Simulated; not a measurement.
CH7ClSn2 at 2 levels of theory: results, times and hardware

CH7ClSn2 (SMILES [Cl][SnH2][CH2][SnH3]) has 11 atoms, and is taken here as neutral and with spin multiplicity 1. A run at the r²SCAN-D4/def2-SVP level (119 basis functions) finished in 2.8 s, on 2 threads of an Arm Neoverse V1.

Neighbour distances: Sn–Cl 2.28 Å, Sn–C 2.15 to 2.17 Å, Sn–H 1.65 to 1.70 Å, C–H 1.09 Å. Single points, computed with an electronic-structure code. Each run used 2 threads of an Arm Neoverse V1.

Method     Basis                     Energy (hartree)  Wall time  Notes
r²SCAN-D4  def2-SVP (119 functions)  −931.02409        2.8 s      no search from other starts; core potential
HF         STO-3G (75 functions)     −12422.76770      1.2 s

No ratio is drawn from the two times, since the runs differ in settings.

The r²SCAN-D4/def2-SVP run was launched with:
    dft run input.yaml --threads 2 --pin off --max-ram 4350MiB --events-out events.jsonl --progress --plain --runs-dir runs

Times are wall-clock times, each measured once on a shared host, where other jobs can slow it. The times of the program are those of a development build of December 2026. Unless noted, its times include a search for a lower state from other starts. Results belong to these settings; their convergence is not shown here.
